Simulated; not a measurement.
# CH2AlClF: results and run times by method

CH2AlClF has 6 atoms, and is taken here with a charge of +1 and with spin multiplicity 1. A run at the CCSD(T)/def2-TZVP level (148 basis functions) needed 13 s, on 1 thread of an Intel Xeon 6975P-C (Granite Rapids).

Neighbour distances include: Al–Cl 2.02 Å, Al–F 1.81 Å, Al–C 1.91 Å, C–F 1.64 Å. Single points, run with an electronic-structure code. Hardware for each run: 1 thread of an Intel Xeon 6975P-C (Granite Rapids).

| Method | Basis | Energy (hartree) | Correlation energy (hartree) | HOMO–LUMO gap (eV) | Wall time | Notes |
| --- | --- | --- | --- | --- | --- | --- |
| PBE0 | def2-TZVPD (184 functions) | −841.20362 | – | 7.55 | 4.2 s | also forces |
| CCSD(T) | def2-TZVP (148 functions) | −840.44670 | −0.70137 | – | 13 s | 12 frozen orbitals |

No ratio is drawn from the two times, since the runs differ in settings.

Another geometry was used too. Neighbour distances include: Al–Cl 1.98 Å, Al–F 1.87 Å, Al–C 1.95 Å, C–F 1.52 Å. Single point, run with an electronic-structure code. Settings: def2-SVP (74 functions); no search from other starts. r²SCAN-D4 took 0.96 s on 1 thread of an Intel Xeon 6975P-C (Granite Rapids). Result: energy −841.07740 hartree, HOMO–LUMO gap 5.70 eV.

The CCSD(T)/def2-TZVP run was launched with `dft run input.yaml --threads 1 --pin off --max-ram 2610MiB --events-out events.jsonl --progress --plain --runs-dir runs`.

Each time is the wall time of a single run on a host shared with other jobs, which makes it rough. The times of the program are those of a development build of December 2026. Unless noted, its times include a search for a lower state from other starts. Results belong to these settings; their convergence is not shown here.
